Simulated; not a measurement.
# NbPb31Se32 at 2 levels of theory: results, times and hardware

The system is a supercell of composition NbPb31Se32 with a charge of +1 per cell. A run at the HSE06 level (64 atoms, 1×1×1 shifted k mesh) took 80 s, on one NVIDIA GB200 GPU and 8 threads of an Arm Neoverse V2. Every run below took under five minutes.

Cell: 64 atoms, edges of 12.200 Å, angles of 90°, 28.37 Å³ per atom. Single point with forces, populations and analysis of states, computed with an electronic-structure code. Settings: plane waves to 420 eV with PAW; a 1×1×1 shifted k mesh; no spin polarisation; symmetry off. HSE06 took 80 s on one NVIDIA GB200 GPU and 8 threads of an Arm Neoverse V2. Result: gap 0.71 eV, largest force 0.470 eV/Å.

Starting cell: 64 atoms, edges of 12.200 Å, angles of 90°, 28.37 Å³ per atom. Its atoms' positions may differ from those above. Relaxation of the atoms, computed with an electronic-structure code. Further output: populations. Settings: plane waves to 420 eV with PAW; a 1×1×1 shifted k mesh; no spin polarisation; symmetry off. PBEsol took 20 s on one NVIDIA GB200 GPU and 8 threads of an Arm Neoverse V2. Result: gap 0.07 eV.

The HSE06 run was launched with `dft run in.yaml --threads 8 --pin off --max-ram 118750MiB --runs-dir r --events-out ev --progress --plain --backend cuda --devices 0, --max-vram 170GiB`.

Each time is the wall time of a single run on a host shared with other jobs, which makes it rough. Other jobs may have used the GPU too. The times of the program are those of a development build of December 2026. Gaps lie between the cell's highest filled and lowest empty level on the k mesh. Results belong to these settings; their convergence is not shown here.
